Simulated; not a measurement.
# Si2Bi2Se at 2 levels of theory: results, times and hardware

The system is a crystal of composition Si2Bi2Se. A run at the r²SCAN level (10 atoms, 6×6×6 k mesh) took 77 s, on 1 thread of an AMD EPYC 9R45 (Zen 5). Every run below took under five minutes.

Cell: 10 atoms, space group Cmc2_1, edges of 7.095, 7.095 and 7.009 Å, angles of 90°, 90° and 62.2°, 31.23 Å³ per atom. Single points, run with an electronic-structure code. Settings: a 6×6×6 k mesh; no spin polarisation. Each run used 1 thread of an AMD EPYC 9R45 (Zen 5).

| Method | Basis | Gap (eV) | Pressure (GPa) | Largest force (eV/Å) | Wall time | Notes |
| --- | --- | --- | --- | --- | --- | --- |
| PBE | PAW, 420 eV | 0.08 | – | – | 56 s | started from an earlier run; also analysis of states |
| r²SCAN | PAW, 500 eV | 0.25 | −1.2 | 0.225 | 77 s | also forces and stress |

No cost ratio is given, since the runs differ in settings.

The r²SCAN run was launched with `dft run input.yaml --threads 1 --pin off --max-ram 2560MiB --backend cpu --events-out ev --progress --plain --runs-dir out`.

Times are wall-clock times, each measured once on a host shared with other jobs, which makes it rough. The times of the program are those of a development build of December 2026. Gaps are read on the k mesh, which can miss the band edges. The results hold for the settings shown, and need not be converged.
